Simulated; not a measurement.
# The cost of calculations on C2H6GeOS

C2H6GeOS (SMILES S[C]1([GeH3])CO1) has 11 atoms, and is taken here as neutral and with spin multiplicity 1. A run at the CCSD(T)/def2-SVP level (122 basis functions) needed 18 s, on 2 threads of an Intel Xeon Platinum 8259CL (Cascade Lake).

Neighbour distances include: Ge–C 1.96 Å, C–S 1.80 Å, C–O 1.41 Å, C–C 1.47 Å. Single points, computed with an electronic-structure code. Each run used 2 threads of an Intel Xeon Platinum 8259CL (Cascade Lake).

| Method | Basis | Energy (hartree) | Correlation energy (hartree) | Wall time | Notes |
| --- | --- | --- | --- | --- | --- |
| MP2 | def2-TZVPP (267 functions) | −2628.00156 | −1.00834 | 10 s | 17 frozen orbitals |
| CCSD(T) | def2-SVP (122 functions) | −2627.30497 | −0.89505 | 18 s | 17 frozen orbitals |

No cost ratio is given, since the runs differ in settings.

Another geometry was used too. Neighbour distances include: Ge–C 1.96 Å, C–S 1.81 Å, C–O 1.39 Å, C–C 1.46 Å. Single point, run with an electronic-structure code. Settings: def2-SVP (122 functions); no search from other starts. r²SCAN-D4 took 2.4 s on 2 threads of an Intel Xeon Platinum 8259CL (Cascade Lake). Result: energy −2629.55825 hartree, HOMO–LUMO gap 5.95 eV.

The CCSD(T)/def2-SVP run was launched with `dft run input.yaml --threads 2 --pin off --max-ram 5220MiB --events-out events.jsonl --progress --plain --runs-dir runs`.

Times are wall-clock times, each measured once on a host shared with other jobs, which makes it rough. The program was a development build of December 2026, and later builds may differ in speed. Unless noted, its times include a search for a lower state from other starts. Results belong to these settings; their convergence is not shown here.
